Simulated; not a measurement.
# How long does r²SCAN take for CH8AlNSi?

CH8AlNSi (SMILES CN[SiH+][AlH3-]) has 12 atoms, and is taken here as neutral and with spin multiplicity 1. A run at the r²SCAN-D4/def2-SVP level (104 basis functions) took 1.7 s, on 2 threads of an Intel Xeon at 2.7 GHz. Every run below took under ten seconds.

Neighbour distances include: Al–Si 2.51 Å, Si–N 1.70 Å, C–N 1.44 Å, Si–H 1.49 Å. Single points, computed with an electronic-structure code. Each run used 2 threads of an Intel Xeon at 2.7 GHz.

| Method | Basis | Energy (hartree) | Wall time | Notes |
| --- | --- | --- | --- | --- |
| r²SCAN-D4 | def2-SVP (104 functions) | −629.19262 | 1.7 s | no search from other starts |
| HF | STO-3G (36 functions) | −620.36301 | 0.18 s |  |

No cost ratio is given, since the runs differ in settings.

The r²SCAN-D4/def2-SVP run was launched with `dft run input.yaml --threads 2 --pin off --max-ram 4350MiB --events-out events.jsonl --progress --plain --runs-dir runs`.

Each time is the wall time of a single run on a host shared with other jobs, which makes it rough. The times of the program are those of a development build of December 2026. Unless noted, its times include a search for a lower state from other starts. The results hold for the settings shown, and need not be converged.
